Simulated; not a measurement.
# What PBEsol and HSE06 cost for FeSi127C128

The system is a supercell of composition FeSi127C128. A run at the HSE06 level (256 atoms, 1×1×1 shifted k mesh) took 4.6 min, on one NVIDIA GB300 GPU and 8 threads of an Arm Neoverse V2.

Cell: 256 atoms, edges of 12.312, 10.663 and 20.152 Å, angles of 90°, 10.33 Å³ per atom. Single point with forces, populations and analysis of states, run with an electronic-structure code. Settings: plane waves to 420 eV with PAW; a 1×1×1 shifted k mesh; no spin polarisation; symmetry off. HSE06 took 4.6 min on one NVIDIA GB300 GPU and 8 threads of an Arm Neoverse V2. Result: gap 2.97 eV, largest force 0.258 eV/Å.

Starting cell: 256 atoms, edges of 12.312, 10.663 and 20.152 Å, angles of 90°, 10.33 Å³ per atom. Its atoms' positions may differ from those above. Relaxation of the atoms, computed with an electronic-structure code. Further output: populations. Settings: plane waves to 420 eV with PAW; a 1×1×1 shifted k mesh; no spin polarisation; symmetry off. PBEsol took 22 s on one NVIDIA GB300 GPU and 8 threads of an Arm Neoverse V2. Result: gap 1.02 eV.

The HSE06 run was launched with `dft run in.yaml --threads 8 --pin off --max-ram 118750MiB --runs-dir r --events-out ev --progress --plain --backend cuda --devices 0,`.

Each time is the wall time of a single run on a shared host, where other jobs can slow it. Other jobs may have used the GPU too. The times of the program are those of a development build of December 2026. Gaps lie between the cell's highest filled and lowest empty level on the k mesh. The results hold for the settings shown, and need not be converged.
